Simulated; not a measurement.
# Timings for AlSiNH4O: r²SCAN, CCSD(T) and more

AlSiNH4O has 8 atoms, and is taken here as neutral and with spin multiplicity 1. A run at the CCSD(T)/def2-TZVP level (160 basis functions) finished in 34 s, on 2 threads of an Intel Xeon at 2.5 GHz (Skylake/Cascade Lake). Every run below took under a minute.

Neighbour distances include: Al–Si 2.52 Å, Si–O 1.59 Å, Al–O 1.92 Å, Si–N 1.63 Å. Single points, run with an electronic-structure code. Each run used 2 threads of an Intel Xeon at 2.5 GHz (Skylake/Cascade Lake).

| Method | Basis | Energy (hartree) | Correlation energy (hartree) | HOMO–LUMO gap (eV) | Dipole (D) | Wall time | Notes |
| --- | --- | --- | --- | --- | --- | --- | --- |
| PBE0 | def2-TZVPD (199 functions) | −664.08316 | – | 5.70 | 4.97 | 10 s | also forces |
| CCSD(T) | def2-TZVP (160 functions) | −663.34141 | −0.68191 | – | – | 34 s | 12 frozen orbitals |

No cost ratio is given, since the runs differ in settings.

Another geometry was used too. Neighbour distances include: Al–Si 2.51 Å, Si–O 1.57 Å, Al–O 1.89 Å, Si–N 1.67 Å. Single point, computed with an electronic-structure code. Settings: def2-SVP (84 functions); no search from other starts. r²SCAN-D4 took 2.5 s on 2 threads of an Intel Xeon at 2.5 GHz (Skylake/Cascade Lake). Result: energy −663.98805 hartree, HOMO–LUMO gap 4.40 eV.

The CCSD(T)/def2-TZVP run was launched with `dft run input.yaml --threads 2 --pin off --max-ram 4350MiB --events-out events.jsonl --progress --plain --runs-dir runs`.

Each time is the wall time of a single run on a shared host, where other jobs can slow it. The program was a development build of December 2026, and later builds may differ in speed. Unless noted, its times include a search for a lower state from other starts. Results belong to these settings; their convergence is not shown here.
